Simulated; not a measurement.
# The cost of calculations on CH6BSi

CH6BSi has 9 atoms, and is taken here with a charge of −1 and with spin multiplicity 1. A run at the CCSD(T)/def2-TZVPPD level (224 basis functions) needed 46 s, on 2 threads of an Intel Xeon. Every run below took under a minute.

Neighbour distances include: Si–C 1.92 Å, B–Si 2.26 Å, B–C 1.60 Å, Si–H 1.54 to 1.68 Å. Single points, computed with an electronic-structure code. Settings: def2-TZVPPD (224 functions). Each one ran with 2 threads of an Intel Xeon.

| Method | Energy (hartree) | Correlation energy (hartree) | HOMO–LUMO gap (eV) | Wall time | Notes |
| --- | --- | --- | --- | --- | --- |
| PBE-D4 | −355.84317 | – | – | 3.5 s |  |
| r²SCAN-D4 | −356.02010 | – | – | 5.5 s |  |
| B3LYP-D4 | −356.13567 | – | – | 4.6 s |  |
| PBE0-D4 | −355.88561 | – | 4.46 | 3.9 s |  |
| ωB97M-V | −356.02025 | – | – | 12 s |  |
| CCSD(T) | −355.48059 | −0.51062 | – | 46 s | 7 frozen orbitals |

With matching settings and hardware, r²SCAN-D4 took about 1.6 times as long as PBE-D4, ωB97M-V about 3.4 times and CCSD(T) about 13 times.

The CCSD(T) run was launched with `dft run in.yaml --threads 2 --pin off --events-out ev --progress --plain --max-ram 4352MiB`.

Times are wall-clock times, each measured once on a host shared with other jobs, which makes it rough. The times of the program are those of a development build of December 2026. Unless noted, its times include a search for a lower state from other starts. Results belong to these settings; their convergence is not shown here.
